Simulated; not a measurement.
# Timings for C2H4ClSi: PBE, CCSD(T) and more

C2H4ClSi has 8 atoms, and is taken here with a charge of +1 and with spin multiplicity 1. A run at the CCSD(T)/def2-TZVPP level (202 basis functions) took 26 s, on 2 threads of an AMD EPYC 9B45 (Zen 5).

Neighbour distances include: C–Cl 1.66 Å, Si–C 1.74 to 1.79 Å, Cl–H 1.35 Å, Si–H 1.47 Å. Single points, run with an electronic-structure code. Settings: def2-TZVPP (202 functions). Each one ran with 2 threads of an AMD EPYC 9B45 (Zen 5).

| Method | Energy (hartree) | Correlation energy (hartree) | HOMO–LUMO gap (eV) | Wall time | Notes |
| --- | --- | --- | --- | --- | --- |
| PBE-D4 | −827.42531 | – | – | 1.4 s |  |
| r²SCAN-D4 | −827.74931 | – | – | 1.8 s |  |
| B3LYP-D4 | −827.89885 | – | – | 1.4 s |  |
| PBE0-D4 | −827.47971 | – | 3.30 | 1.4 s |  |
| ωB97M-V | −827.75682 | – | – | 3.6 s |  |
| CCSD(T) | −826.73678 | −0.70596 | – | 26 s | 12 frozen orbitals |

At the same numerical settings on the same kind of machine, r²SCAN-D4 took about 1.3 times as long as PBE-D4, ωB97M-V about 2.7 times and CCSD(T) about 19 times.

The CCSD(T) run was launched with `dft run in.yaml --threads 2 --pin off --events-out ev --progress --plain --max-ram 4352MiB`.

Times are wall-clock times, each measured once on a shared host, where other jobs can slow it. The program was a development build of December 2026, and later builds may differ in speed. Unless noted, its times include a search for a lower state from other starts. Results belong to these settings; their convergence is not shown here.
